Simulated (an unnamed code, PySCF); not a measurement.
# What LDA and CCSD(T) cost for C7H9N

C7H9N (SMILES Cc1ccc(C)nc1) has 17 atoms, and is taken here as neutral and with spin multiplicity 1. A run at the CCSD(T)/def2-TZVPP level (374 basis functions) needed 19 s in the unnamed code, on one NVIDIA H100 GPU and 2 threads of an AMD EPYC 7R13 (Zen 3).

Neighbour distances: C–N 1.33 Å, C–C 1.38 to 1.50 Å, C–H 1.08 to 1.09 Å. Single points, run with the unnamed code. Each one ran with one NVIDIA H100 GPU and 2 threads of an AMD EPYC 7R13 (Zen 3).

| Method | Basis | Energy (hartree) | Correlation energy (hartree) | HOMO–LUMO gap (eV) | Dipole (D) | Wall time | Notes |
| --- | --- | --- | --- | --- | --- | --- | --- |
| LDA | def2-TZVPP (374 functions) | −324.07053 | – | 3.89 | – | 2.4 s |  |
| BLYP-D4 | def2-TZVPP (374 functions) | −326.93013 | – | 4.07 | – | 2.4 s |  |
| B97M-V | def2-TZVPP (374 functions) | −327.04933 | – | 4.76 | – | 3.0 s |  |
| r²SCAN-D4 | def2-TZVPP (374 functions) | −326.85154 | – | 4.49 | 2.00 | 3.3 s | also forces |
| HSE06-D4 | def2-TZVPP (374 functions) | −326.64045 | – | 5.54 | – | 4.7 s |  |
| PBE0-D4 | def2-TZVPP (374 functions) | −326.66013 | – | 6.31 | – | 2.2 s |  |
| r²SCANh-D4 | def2-TZVPP (374 functions) | −326.83679 | – | 5.40 | – | 2.9 s |  |
| B2PLYP | def2-TZVPP (374 functions) | −326.75078 | – | – | – | 3.7 s | 8 frozen orbitals |
| MP2 | def2-QZVPP (726 functions) | −326.32126 | −1.41706 | – | – | 7.5 s | 8 frozen orbitals |
| RPA@PBE | def2-TZVPP (374 functions) | −326.94786 | −2.12835 | – | – | 4.0 s | 8 frozen orbitals |
| CCSD(T) | def2-TZVPP (374 functions) | −326.32751 | −1.43726 | – | – | 19 s | 8 frozen orbitals |

No ratio to LDA/def2-TZVPP is drawn for the higher levels, because of different settings or a GPU on a shared host.

Another geometry was used too. Neighbour distances: C–N 1.32 to 1.33 Å, C–C 1.38 to 1.50 Å, C–H 1.08 to 1.09 Å. NMR calculations, run with PySCF 2.14.0 (with in-house routines). Settings: density fitting.

| Method | Basis | Mean C shielding (ppm) | Mean H shielding (ppm) | HOMO–LUMO gap (eV) | Notes |
| --- | --- | --- | --- | --- | --- |
| OPBE | pcseg-1 (157 functions) | 89.1 | 27.38 | 4.38 | continuum solvent, dichloromethane |
| ωB97X | 6-311G** (198 functions) | 83.4 | 27.87 | 10.76 |  |

The CCSD(T)/def2-TZVPP run was launched with `dft run in.yaml --threads 2 --pin off --events-out ev --progress --plain --max-ram 31744MiB --backend cuda --devices 0, --max-vram 18GiB`.

Each time is the wall time of a single run on a shared host, where other jobs can slow it. Other jobs may have used the GPU too. The unnamed code was a development build of December 2026, and later builds may differ in speed. Unless noted, its times include a search for a lower state from other starts. Results belong to these settings; their convergence is not shown here.
